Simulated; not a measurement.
# SiPH4ClF2 at 2 levels of theory: results, times and hardware

SiPH4ClF2 has 9 atoms, and is taken here as neutral and with spin multiplicity 1. A geometry optimisation at the r²SCAN/cc-pVDZ level (102 basis functions) finished in 1.8 min, on 4 threads of an Arm Neoverse V2. Every run below took under five minutes.

Neighbour distances at the start include: Si–P 2.20 Å, Si–F 1.64 to 1.65 Å, Cl–H 1.34 Å, P–H 1.43 Å. No bond of normal length joins SiPH3F2 and HCl, which come within 2.62 Å. Geometry optimisation, run with an electronic-structure code. Settings: cc-pVDZ (102 functions). r²SCAN took 1.8 min on 4 threads of an Arm Neoverse V2. Result: energy −1293.09917 hartree, dipole 2.50 D.

Neighbour distances at the start include: Si–P 2.21 Å, Si–F 1.62 Å, Cl–H 1.34 Å, P–H 1.43 Å. No bond of normal length joins SiPH3F2 and HCl, which come within 2.62 Å. Geometry optimisation, computed with an electronic-structure code. Settings: 6-31G* (95 functions). PBE took 46 s on 2 threads of an Arm Neoverse V1. Result: energy −1292.50188 hartree, dipole 3.02 D.

The r²SCAN/cc-pVDZ run was launched with `dft run input.yaml --threads 4 --pin off --max-ram 5120MiB --backend cpu --events-out ev --progress --plain --runs-dir out`.

Times are wall-clock times, each measured once on a host shared with other jobs, which makes it rough. The times of the program are those of a development build of December 2026. Unless noted, its times include a search for a lower state from other starts. Results belong to these settings; their convergence is not shown here.
